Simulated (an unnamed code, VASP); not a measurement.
# What r²SCAN cost for CF4

The system is a crystal of composition CF4. A relaxation of cell and atoms at the r²SCAN+rVV10 level (5 atoms, 8×8×8 k mesh) took 35 s in the unnamed code, on 2 threads of an Intel Xeon at 2.5 GHz (Skylake/Cascade Lake).

Starting cell: 5 atoms, space group Im-3m, edges of 3.848 Å, angles of 109.5°, 8.77 Å³ per atom. Relaxation of cell and atoms, computed with the unnamed code. Settings: plane waves to 500 eV with PAW; an 8×8×8 k mesh; no spin polarisation. r²SCAN+rVV10 took 35 s on 2 threads of an Intel Xeon at 2.5 GHz (Skylake/Cascade Lake). Result: relaxed volume 8.81 Å³/atom, no gap.

The cell is the same as at the start above. Single point, run with VASP 6.6.1. Settings: plane waves to 520 eV with PAW (C, F); a 6×6×6 k mesh; no spin polarisation; PBEsol, with 1 MPI rank on an Intel Xeon Platinum 8488C (Sapphire Rapids). Result: no gap, pressure −0.6 GPa.

The r²SCAN+rVV10 run was launched with `dft run input.yaml --threads 2 --pin off --max-ram 2211MiB --backend cpu --events-out ev --progress --plain --runs-dir out`.

Times are wall-clock times, each measured once on a shared host, where other jobs can slow it. The times of the unnamed code are those of a development build of December 2026. Results belong to these settings; their convergence is not shown here.
